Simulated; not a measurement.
# Timings for C4H2Cl2Ge: LDA, CCSD(T) and more

C4H2Cl2Ge (SMILES C#[C][Ge]([Cl])([Cl])[C]#C) has 9 atoms, and is taken here as neutral and with spin multiplicity 1. A run at the CCSD(T)/def2-TZVPP level (284 basis functions) needed 8.5 min, on 4 threads of an Arm Neoverse V2. Every run below took under ten minutes.

Neighbour distances: Ge–Cl 2.13 Å, Ge–C 1.88 Å, C–C 1.20 Å, C–H 1.07 Å. Single points, run with an electronic-structure code. Each run used 4 threads of an Arm Neoverse V2.

| Method | Basis | Energy (hartree) | Correlation energy (hartree) | HOMO–LUMO gap (eV) | Dipole (D) | Wall time | Notes |
| --- | --- | --- | --- | --- | --- | --- | --- |
| LDA | def2-TZVPP (284 functions) | −3143.52172 | – | 5.31 | – | 1.8 s |  |
| revPBE-D4 | def2-TZVPP (284 functions) | −3150.72834 | – | 5.43 | – | 2.9 s |  |
| B97M-V | def2-TZVPP (284 functions) | −3150.45704 | – | 5.92 | – | 13 s |  |
| r²SCAN-D4 | def2-TZVPP (284 functions) | −3150.91531 | – | 5.86 | 2.52 | 8.0 s | also forces |
| CAM-B3LYP-D4 | def2-TZVPP (284 functions) | −3151.14439 | – | 10.01 | – | 6.5 s |  |
| HSE06-D4 | def2-TZVPP (284 functions) | −3150.30262 | – | 6.77 | – | 6.5 s |  |
| PBE0-D4 | def2-TZVPP (284 functions) | −3150.32618 | – | 7.55 | – | 6.0 s |  |
| PBE-QIDH | def2-TZVPP (284 functions) | −3149.80288 | – | – | – | 10 s | 23 frozen orbitals |
| MP2 | def2-QZVPP (517 functions) | −3148.68610 | −1.54794 | – | – | 38 s | 23 frozen orbitals |
| RPA@PBE | def2-TZVPP (284 functions) | −3148.87807 | −1.89810 | – | – | 7.5 s | 23 frozen orbitals |
| CCSD(T) | def2-TZVPP (284 functions) | −3148.37349 | −1.30753 | – | – | 8.5 min | 23 frozen orbitals |

With matching settings and hardware, PBE-QIDH/def2-TZVPP took about 5.6 times as long as LDA/def2-TZVPP, RPA@PBE/def2-TZVPP about 4.2 times and CCSD(T)/def2-TZVPP about 280 times. No ratio to LDA/def2-TZVPP is drawn for r²SCAN-D4/def2-TZVPP or MP2/def2-QZVPP, since the runs differ in settings.

The CCSD(T)/def2-TZVPP run was launched with `dft run in.yaml --threads 4 --pin off --events-out ev --progress --plain --max-ram 11315MiB`.

Times are wall-clock times, each measured once on a host shared with other jobs, which makes it rough. The program was a development build of December 2026, and later builds may differ in speed. Unless noted, its times include a search for a lower state from other starts. The results hold for the settings shown, and need not be converged.
